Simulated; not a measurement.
# How long does r²SCAN take for Li5SiAs3?

The system is a crystal of composition Li5SiAs3. A run at the r²SCAN level (18 atoms, 6×6×4 k mesh) needed 2.1 min, on 1 thread of an Intel Xeon Platinum 8375C (Ice Lake). Every run below took under five minutes.

Cell: 18 atoms, space group C2/c, edges of 7.328, 7.328 and 8.546 Å, angles of 106.8°, 106.8° and 48.4°, 18.09 Å³ per atom. Single points with forces, stress, populations and field gradients, computed with an electronic-structure code. Settings: a 6×6×4 k mesh; no spin polarisation. Each run used 1 thread of an Intel Xeon Platinum 8375C (Ice Lake).

| Method | Basis | Gap (eV) | Pressure (GPa) | Largest force (eV/Å) | Wall time | Notes |
| --- | --- | --- | --- | --- | --- | --- |
| PBE | PAW, 420 eV | none | −0.3 | 0.056 | 71 s | also fields on a grid |
| r²SCAN | PAW, 500 eV | none | −1.1 | 0.315 | 2.1 min |  |

No ratio is drawn from the two times, since the runs differ in settings.

The r²SCAN run was launched with `dft run input.yaml --threads 1 --pin off --max-ram 2560MiB --backend cpu --events-out ev --progress --plain --runs-dir out`.

Each time is the wall time of a single run on a host shared with other jobs, which makes it rough. The times of the program are those of a development build of December 2026. The results hold for the settings shown, and need not be converged.
